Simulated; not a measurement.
CH4AlLiO: results and run times by method

CH4AlLiO has 8 atoms, and is taken here as neutral and with spin multiplicity 1. A run at the r²SCAN-D4/def2-SVP level (75 basis functions) needed 2.4 s, on 1 thread of an Arm Neoverse V1. Every run below took under ten seconds.

Neighbour distances include: Al–O 1.65 Å, Li–Al 2.70 Å, C–O 1.40 Å, Li–O 2.00 Å. Single points, run with an electronic-structure code. Hardware for each run: 1 thread of an Arm Neoverse V1.

Method     Basis                    Energy (hartree)  Wall time  Notes
r²SCAN-D4  def2-SVP (75 functions)  −365.39725        2.4 s      no search from other starts
HF         STO-3G (28 functions)    −359.94320        0.14 s

No ratio is drawn from the two times, since the runs differ in settings.

The r²SCAN-D4/def2-SVP run was launched with:
    dft run input.yaml --threads 1 --pin off --max-ram 2610MiB --events-out events.jsonl --progress --plain --runs-dir runs

Times are wall-clock times, each measured once on a host shared with other jobs, which makes it rough. The times of the program are those of a development build of December 2026. Unless noted, its times include a search for a lower state from other starts. The results hold for the settings shown, and need not be converged.
